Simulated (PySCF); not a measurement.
# What KT2 and PBE0 cost for C5H4FN

C5H4FN (SMILES CC#CC(F)C#N) has 11 atoms, and is taken here as neutral and with spin multiplicity 1. An NMR calculation at the PBE0/pcSseg-1 level (139 basis functions) needed 12 s in PySCF, on 1 thread of an Arm Neoverse V1. Every run below took under a minute.

Neighbour distances: C–F 1.39 Å, C–N 1.14 Å, C–C 1.20 to 1.46 Å, C–H 1.09 to 1.10 Å. NMR calculations with field gradients, run with PySCF 2.14.0 (with in-house routines). Settings: density fitting. Each one ran with 1 thread of an Arm Neoverse V1.

| Method | Basis | Mean C shielding (ppm) | Mean H shielding (ppm) | HOMO–LUMO gap (eV) | Wall time | Notes |
| --- | --- | --- | --- | --- | --- | --- |
| KT2 | def2-SVPD (175 functions) | 131.4 | 28.58 | 5.09 | 31 s | also fields on a grid |
| PBE0 | pcSseg-1 (139 functions) | 113.3 | 28.64 | 7.50 | 12 s |  |

No ratio is drawn from the two times, since the runs differ in settings.

Each time is the wall time of a single run on a host shared with other jobs, which makes it rough. The results hold for the settings shown, and need not be converged.
